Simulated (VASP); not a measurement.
# Li at 2 levels of theory: results, times and hardware

The system is a slab of composition Li. A run at the r²SCAN level (1 atom, 6×6×1 k mesh) needed 65 s in VASP, with 1 MPI rank on an AMD EPYC (Zen 5).

Cell: 1 atom, edges of 3.651, 3.651 and 34.115 Å, angles of 90°, 90° and 120°. Single point with populations, run with VASP 6.6.1. Settings: plane waves to 650 eV with PAW (Li_sv); a 9×9×1 k mesh; spin-polarised. PBE took 24 min with 1 MPI rank on an Intel Xeon. Result: no gap.

Another structure of this composition: 1 atom, edges of 3.114, 3.114 and 12.000 Å, angles of 90°, 90° and 60°. Single point, computed with VASP 6.6.1. Settings: plane waves to 720 eV with PAW (Li_sv); a 6×6×1 k mesh; no spin polarisation. r²SCAN took 65 s with 1 MPI rank on an AMD EPYC (Zen 5). Result: no gap.

The time of r²SCAN includes a first step with PBE, which took 13 s.

Each step of the r²SCAN run was launched with `mpirun -np 1 vasp_std > vasp.out`.

Each time is the wall time of a single run on a shared host, where other jobs can slow it. The 6×6×1 mesh is coarse, and a denser one would cost more. The results hold for the settings shown, and need not be converged.
